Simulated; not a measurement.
GaBHCl at 13 levels of theory: results, times and hardware

GaBHCl has 4 atoms, and is taken here as neutral and with spin multiplicity 3, which need not be its ground state. A run at the CCSDT(Q)/cc-pVDZ level (64 basis functions) finished in 80 s, on 1 thread of an Arm Neoverse V1. Every run below took under five minutes.

Neighbour distances: Ga–Cl 2.15 Å, Ga–B 2.04 Å, Ga–H 1.55 Å. Single points, computed with an electronic-structure code. Hardware for each run: 1 thread of an Arm Neoverse V1.

Method    Basis                   Energy (hartree)  Correlation energy (hartree)  Wall time  Notes
BLYP      cc-pVDZ (64 functions)  −2410.41120       –                             5.5 s      unrestricted
PBE       cc-pVDZ (64 functions)  −2409.83568       –                             6.0 s      unrestricted
r²SCAN    cc-pVDZ (64 functions)  −2410.30846       –                             16 s       unrestricted
HF        cc-pVDZ (64 functions)  −2407.91792       –                             3.0 s      unrestricted
B3LYP     cc-pVDZ (64 functions)  −2410.42865       –                             4.2 s      unrestricted
PBE0      cc-pVDZ (64 functions)  −2409.92345       –                             4.7 s      unrestricted
ωB97M-V   cc-pVDZ (64 functions)  −2410.21998       –                             23 s       unrestricted
B2PLYP    cc-pVDZ (64 functions)  −2409.76683       –                             6.5 s      20 frozen orbitals; unrestricted
MP2       6-31G* (71 functions)   −2407.85245       −0.21312                      6.0 s      20 frozen orbitals; restricted open-shell
RPA@PBE   cc-pVDZ (64 functions)  −2408.30550       −0.43006                      8.0 s      20 frozen orbitals; unrestricted
CCSD(T)   cc-pVDZ (64 functions)  −2408.18568       −0.26777                      13 s       20 frozen orbitals; unrestricted
CCSDT(Q)  cc-pVDZ (64 functions)  −2408.18757       −0.26965                      80 s       20 frozen orbitals; unrestricted

No ratio to PBE/cc-pVDZ is drawn for the higher levels, because of different settings or searches for a lower state. CCSDT(Q)/cc-pVDZ lies 1.89 millihartree below CCSD(T)/cc-pVDZ.

Another geometry was used too. Neighbour distances: Ga–Cl 2.18 Å, Ga–B 2.04 Å, Ga–H 1.55 Å. The geometry need not be a minimum. Single points, computed with an electronic-structure code. Hardware for each run: 1 thread of an Arm Neoverse V1.

Method               Basis                   Energy (hartree)  Wall time  Notes
PBE                  cc-pVDZ (64 functions)  −2409.83584       4.2 s      unrestricted
FIC-NEVPT4(SD)(4,8)  STO-3G (33 functions)   −2380.47937       8.0 s      frozen core; restricted open-shell

No ratio is drawn from the two times, since the runs differ in settings.

The CCSDT(Q)/cc-pVDZ run was launched with:
    dft run in.yaml --threads 1 --pin off --events-out ev --progress --plain --max-ram 2393MiB

Times are wall-clock times, each measured once on a host shared with other jobs, which makes it rough. The program was a development build of December 2026, and later builds may differ in speed. Unless noted, its times include a search for a lower state from other starts. The results hold for the settings shown, and need not be converged.
